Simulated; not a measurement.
# How long does r²SCAN take for NiBi?

The system is a crystal of composition NiBi. A relaxation of cell and atoms at the r²SCAN level (4 atoms, 6×6×6 k mesh) took 2.4 min, on 1 thread of an Arm Neoverse V1. Every run below took under five minutes.

Starting cell: 4 atoms, space group Cmcm, edges of 5.000, 5.000 and 3.759 Å, angles of 90°, 90° and 140.4°, 14.97 Å³ per atom. Relaxations of cell and atoms, computed with an electronic-structure code. Settings: a 6×6×6 k mesh; no spin polarisation.
- PBE (plane waves to 420 eV with PAW): 32 s on 2 threads of an Arm Neoverse V2; relaxed volume 19.27 Å³/atom, no gap
- PBEsol (plane waves to 420 eV with PAW): 48 s on 1 thread of an Arm Neoverse V1; relaxed volume 18.25 Å³/atom, no gap
- r²SCAN (plane waves to 500 eV with PAW): 2.4 min on 1 thread of an Arm Neoverse V1; relaxed volume 18.73 Å³/atom, no gap

No ratio to PBE is drawn for r²SCAN, since the runs differ in hardware and settings.

The r²SCAN run was launched with `dft run input.yaml --threads 1 --pin off --max-ram 2560MiB --backend cpu --events-out ev --progress --plain --runs-dir out`.

Times are wall-clock times, each measured once on a shared host, where other jobs can slow it. The program was a development build of December 2026, and later builds may differ in speed. The results hold for the settings shown, and need not be converged.
